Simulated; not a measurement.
How long does PBE-QIDH take for CH7GaSn?

CH7GaSn has 10 atoms, and is taken here with a charge of +1 and with spin multiplicity 2. A run at the PBE-QIDH/def2-mTZVP level (112 basis functions) needed 3.8 s, on 4 threads of an Intel Xeon 6975P-C (Granite Rapids).

Neighbour distances include: Ga–Sn 2.63 Å, Ga–C 1.97 Å, Sn–H 1.71 Å, Ga–H 1.58 Å. Single points with forces, computed with an electronic-structure code. Each one ran with 4 threads of an Intel Xeon 6975P-C (Granite Rapids).

Method    Basis                       Energy (hartree)  Wall time  Notes
B97M-V    STO-3G (57 functions)       −7908.73907       18 s       restricted open-shell
PBE-QIDH  def2-mTZVP (112 functions)  −2180.16507       3.8 s      14 frozen orbitals; unrestricted; core potential

No ratio is drawn from the two times, since the runs differ in settings.

Another geometry was used too. Neighbour distances include: Ga–Sn 2.65 Å, Ga–C 1.98 Å, Sn–H 1.72 to 1.73 Å, Ga–H 1.58 Å. Single point, run with an electronic-structure code. Settings: def2-TZVPD (210 functions); unrestricted; core potential. PBE0 took 17 s on 2 threads of an Arm Neoverse V2. Result: energy −2180.83232 hartree.

The PBE-QIDH/def2-mTZVP run was launched with:
    dft run in.yaml --threads 4 --pin off --events-out ev --progress --plain --max-ram 10444MiB

Times are wall-clock times, each measured once on a shared host, where other jobs can slow it. The program was a development build of December 2026, and later builds may differ in speed. Unless noted, its times include a search for a lower state from other starts. The results hold for the settings shown, and need not be converged.
